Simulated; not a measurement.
# The cost of calculations on C2H11ClSi3

C2H11ClSi3 (SMILES C[SiH2][SiH](Cl)[SiH2]C) has 17 atoms, and is taken here as neutral and with spin multiplicity 1. A run at the CCSD(T)/def2-SVP level (155 basis functions) finished in 29 s, on 4 threads of an Arm Neoverse V1.

Neighbour distances include: Si–Cl 2.11 Å, Si–Si 2.35 Å, Si–C 1.89 Å, Si–H 1.49 to 1.50 Å. Single points, computed with an electronic-structure code. Hardware for each run: 4 threads of an Arm Neoverse V1.

| Method | Basis | Energy (hartree) | Correlation energy (hartree) | Wall time | Notes |
| --- | --- | --- | --- | --- | --- |
| MP2 | def2-TZVPP (384 functions) | −1409.50357 | −0.92077 | 13 s | 22 frozen orbitals |
| CCSD(T) | def2-SVP (155 functions) | −1408.86975 | −0.84142 | 29 s | 22 frozen orbitals |

No cost ratio is given, since the runs differ in settings.

Another geometry was used too. Neighbour distances include: Si–Cl 2.06 Å, Si–Si 2.33 Å, Si–C 1.90 Å, Si–H 1.47 to 1.48 Å. Single point, run with an electronic-structure code. Settings: def2-SVP (155 functions); no search from other starts. r²SCAN-D4 took 2.6 s on 4 threads of an Arm Neoverse V1. Result: energy −1410.93243 hartree.

The CCSD(T)/def2-SVP run was launched with `dft run input.yaml --threads 4 --pin off --max-ram 7830MiB --events-out events.jsonl --progress --plain --runs-dir runs`.

Times are wall-clock times, each measured once on a shared host, where other jobs can slow it. The program was a development build of December 2026, and later builds may differ in speed. Unless noted, its times include a search for a lower state from other starts. Results belong to these settings; their convergence is not shown here.
